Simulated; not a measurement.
# Ti3Al: results and run times by method

Ti3Al has 4 atoms, and is taken here as neutral and with spin multiplicity 2. A run at the RPA@PBE/def2-TZVP level (172 basis functions) took 11 s, on 4 threads of an Arm Neoverse V2, building on an earlier run. Every run below took under five minutes.

Neighbour distances: Ti–Ti 2.41 to 2.72 Å, Ti–Al 2.62 to 2.73 Å. Single points, computed with an electronic-structure code. Settings: unrestricted; no search from other starts. Each one ran with 4 threads of an Arm Neoverse V2.

| Method | Basis | Energy (hartree) | Correlation energy (hartree) | Dipole (D) | Wall time | Notes |
| --- | --- | --- | --- | --- | --- | --- |
| PBE-D4 | def2-TZVP (172 functions) | −2789.89412 | – | – | 17 s | started from an earlier run |
| r²SCAN-D4 | def2-TZVP (172 functions) | −2790.53108 | – | – | 46 s | started from an earlier run |
| HF | STO-3G (63 functions) | −2757.90569 | – | – | 2.2 s |  |
| CAM-B3LYP-D4 | def2-TZVP (172 functions) | −2790.66885 | – | – | 45 s | started from an earlier run |
| PBE0-D4 | def2-TZVP (172 functions) | −2789.90837 | – | 3.12 | 24 s | started from an earlier run; also forces |
| ωB97M-V | def2-TZVP (172 functions) | −2790.39633 | – | – | 3.2 min | started from an earlier run |
| RPA@PBE | def2-TZVP (172 functions) | −2788.56163 | −1.97412 | – | 11 s | 20 frozen orbitals; started from an earlier run |

No ratio to PBE-D4/def2-TZVP is drawn for the higher levels, because of different settings or a start from an earlier run. ⟨S²⟩ of the unrestricted determinant reaches 3.83, against 0.75 for a pure spin state.

The RPA@PBE/def2-TZVP run was launched with `dft run in.yaml --threads 4 --pin off --events-out ev --progress --plain --max-ram 4787MiB`.

Each time is the wall time of a single run on a shared host, where other jobs can slow it. The program was a development build of December 2026, and later builds may differ in speed. Results belong to these settings; their convergence is not shown here.
